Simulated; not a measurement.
# What HF and r²SCAN cost for C2H8SiSn

C2H8SiSn (SMILES C[Si](C)=[SnH2]) has 12 atoms, and is taken here as neutral and with spin multiplicity 1. A run at the r²SCAN-D4/def2-SVP level (112 basis functions) finished in 2.3 s, on 2 threads of an Arm Neoverse V2.

Neighbour distances: Sn–Si 2.59 Å, Si–C 1.91 Å, Sn–H 1.81 to 1.82 Å, C–H 1.09 Å. Single points, run with an electronic-structure code. Each one ran with 2 threads of an Arm Neoverse V2.
- r²SCAN-D4 (def2-SVP, 112 functions; no search from other starts; core potential): 2.3 s; energy −584.61871 hartree
- HF (STO-3G, 54 functions): 0.44 s; energy −6328.29105 hartree

No cost ratio is given, since the runs differ in settings.

The r²SCAN-D4/def2-SVP run was launched with `dft run input.yaml --threads 2 --pin off --max-ram 4350MiB --events-out events.jsonl --progress --plain --runs-dir runs`.

Times are wall-clock times, each measured once on a host shared with other jobs, which makes it rough. The times of the program are those of a development build of December 2026. Unless noted, its times include a search for a lower state from other starts. Results belong to these settings; their convergence is not shown here.
